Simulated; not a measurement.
Timings for YbIr3N4: PBE and r²SCAN

The system is a crystal of composition YbIr3N4. A run at the r²SCAN level (8 atoms, 6×6×6 k mesh) took 23 s, on 1 thread of an Intel Xeon Platinum 8375C (Ice Lake). Every run below took under five minutes.

Cell: 8 atoms, space group P6/mmm, edges of 4.860, 4.860 and 5.052 Å, angles of 90°, 90° and 120°, 12.92 Å³ per atom. Single points with forces and stress, computed with an electronic-structure code. Settings: a 6×6×6 k mesh; no spin polarisation. Each one ran with 1 thread of an Intel Xeon Platinum 8375C (Ice Lake).

Method  Basis        Gap (eV)  Pressure (GPa)  Largest force (eV/Å)  Wall time  Notes
PBE     PAW, 420 eV  none      0.0             0.000                 98 s       also bands on a path, DOS, Bader charges, populations and fields on a grid
r²SCAN  PAW, 500 eV  none      −5.0            0.586                 23 s

No cost ratio is given, since the runs differ in settings.

The r²SCAN run was launched with:
    dft run input.yaml --threads 1 --pin off --max-ram 2560MiB --backend cpu --events-out ev --progress --plain --runs-dir out

Each time is the wall time of a single run on a host shared with other jobs, which makes it rough. The times of the program are those of a development build of December 2026. The results hold for the settings shown, and need not be converged.
